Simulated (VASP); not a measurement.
# Pt16CH4 at 3 levels of theory: results, times and hardware

The system is a slab of composition Pt16CH4. A run at the r²SCAN level (21 atoms, 6×6×1 k mesh) took 91 min in VASP, with 1 MPI rank on an Intel Xeon (Emerald Rapids).

Cell: 21 atoms, edges of 5.549, 5.549 and 26.797 Å, angles of 90°, 90° and 60°. Single points with forces and stress, computed with VASP 6.6.1. Settings: a 6×6×1 k mesh; no spin polarisation.
- LDA (plane waves to 520 eV with PAW (C, H, Pt)): 46 min with 1 MPI rank on an Intel Xeon; no gap, largest force 0.223 eV/Å
- PBE-D4 (plane waves to 520 eV with PAW (C, H, Pt); also fields on a grid): 47 min with 1 MPI rank on an Intel Xeon; no gap, largest force 0.310 eV/Å
- r²SCAN (plane waves to 580 eV with PAW (C, H, Pt); also fields on a grid): 91 min with 1 MPI rank on an Intel Xeon (Emerald Rapids); no gap, largest force 0.238 eV/Å

No ratio to PBE-D4 is drawn for r²SCAN, since the runs differ in hardware and settings. The time of r²SCAN includes a first step with PBE, which took 41 min.

Each step of the r²SCAN run was launched with `mpirun -np 1 vasp_std > vasp.out`.

Times are wall-clock times, each measured once on a host shared with other jobs, which makes it rough. The results hold for the settings shown, and need not be converged.
